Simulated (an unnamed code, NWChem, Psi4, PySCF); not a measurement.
# What PBE and CCSD(T) cost for AlNH4

AlNH4 (SMILES [NH2][AlH2]) has 6 atoms, and is taken here as neutral and with spin multiplicity 1.

Neighbour distances: Al–N 1.78 Å, Al–H 1.54 Å, N–H 1.01 Å. Single points, computed with the unnamed code. Settings: STO-3G (18 functions). Hardware for each run: 1 thread of an Intel Xeon Platinum 8488C (Sapphire Rapids).

| Method | Energy (hartree) | Correlation energy (hartree) | Wall time | Notes |
| --- | --- | --- | --- | --- |
| PBE | −295.67505 | – | 0.99 s |  |
| revPBE | −295.83256 | – | 0.85 s |  |
| r²SCAN | −295.84985 | – | 2.0 s |  |
| HF | −295.07219 | – | 0.10 s |  |
| B3LYP | −295.91643 | – | 0.97 s |  |
| PBE0 | −295.73151 | – | 1.3 s |  |
| ωB97M-V | −295.91551 | – | 14 s |  |
| B2PLYP | −295.67915 | – | 1.0 s | 6 frozen orbitals |
| MP2 | −295.14231 | −0.07012 | 0.10 s | 6 frozen orbitals |
| RPA@PBE | −295.22081 | −0.16132 | 1.1 s | 6 frozen orbitals |
| CCSD(T) | −295.16809 | −0.09590 | 0.18 s | 6 frozen orbitals |
| CCSDT | −295.16837 | −0.09618 | 0.31 s | 6 frozen orbitals |
| CCSDT(Q) | −295.16840 | −0.09621 | 0.40 s | 6 frozen orbitals |
| CCSDTQ | −295.16841 | −0.09622 | 3.9 s | 6 frozen orbitals |
| full CI | −295.16841 | – | 4.2 s | 6 frozen orbitals |

On like hardware and at like settings, B2PLYP took about 0.49 times as long as r²SCAN, RPA@PBE about 0.55 times and full CI about 2.1 times. A ratio under one can come from fewer iterations or a quieter host. No ratio to r²SCAN is drawn for some of the others, because of different settings or a very short run. CCSDTQ lies 0.32 millihartree below CCSD(T).

The geometry is the same as above. Single points, run with PySCF 2.14.0. Settings: STO-6G (18 functions). Each run used 1 thread of an Arm Neoverse V1.

| Method | Energy (hartree) | Correlation energy (hartree) | HOMO–LUMO gap (eV) | Dipole (D) | Notes |
| --- | --- | --- | --- | --- | --- |
| PBE | −298.19942 | – | 3.82 | 0.58 |  |
| r²SCAN | −298.37886 | – | 4.74 | 0.56 |  |
| B3LYP | −298.44217 | – | 6.23 | 0.51 |  |
| B2PLYP | −298.19782 | – | – | – | 6 frozen orbitals |
| MP2 | −297.64807 | −0.07029 | – | – | 6 frozen orbitals |
| CISD | −297.66916 | −0.09139 | – | – | 6 frozen orbitals |
| CCSD(T) | −297.67388 | −0.09610 | – | – | 6 frozen orbitals |
| CCSDT(Q) | −297.67418 | −0.09641 | – | – | 6 frozen orbitals |

CCSDT(Q) lies 0.30 millihartree below CCSD(T).

The geometry is the same as above. Single points, computed with Psi4 1.11. Settings: aug-cc-pVDZ (86 functions). Hardware for each run: 1 thread of an Intel Xeon 6975P-C (Granite Rapids).

| Method | Energy (hartree) | HOMO–LUMO gap (eV) | Dipole (D) | Notes |
| --- | --- | --- | --- | --- |
| revPBE | −299.51509 | 3.37 | 1.14 | also forces |
| TPSS | −299.62057 | 3.62 | 1.17 |  |
| PBE0 | −299.40430 | 5.46 | 1.14 |  |

The geometry is the same as above. Single points, run with NWChem 7.3.0.

| Method | Basis | Energy (hartree) | Correlation energy (hartree) | HOMO–LUMO gap (eV) | Dipole (D) | Hardware | Notes |
| --- | --- | --- | --- | --- | --- | --- | --- |
| PBE | def2-TZVP (92 functions) | −299.40272 | – | 3.41 | 1.29 | 1 thread, Intel Xeon 6975P-C (Granite Rapids) | also forces |
| r²SCAN-L | MINI (18 functions) | −297.77619 | – | 2.55 | 2.18 | 1 thread, AMD EPYC 9R05 (Zen 5) | also forces |
| M06-2X | def2-TZVP (92 functions) | −299.56859 | – | – | – | 1 thread, Intel Xeon 6975P-C (Granite Rapids) | also forces |
| B2PLYP | 6-311G** (68 functions) | −299.42857 | – | – | – | 1 thread, Intel Xeon 6975P-C (Granite Rapids) | 6 frozen orbitals |
| CCSD(T) | cc-pVDZ (52 functions) | −298.97441 | −0.27781 | – | – | 1 thread, Intel Xeon 6975P-C (Granite Rapids) | 6 frozen orbitals |

The CCSD(T)/cc-pVDZ run was launched with `nwchem mymol.nw > mymol.out`.

Times are wall-clock times, each measured once on a host shared with other jobs, which makes it rough. The times of the unnamed code are those of a development build of December 2026. Unless noted, its times include a search for a lower state from other starts. The results hold for the settings shown, and need not be converged.
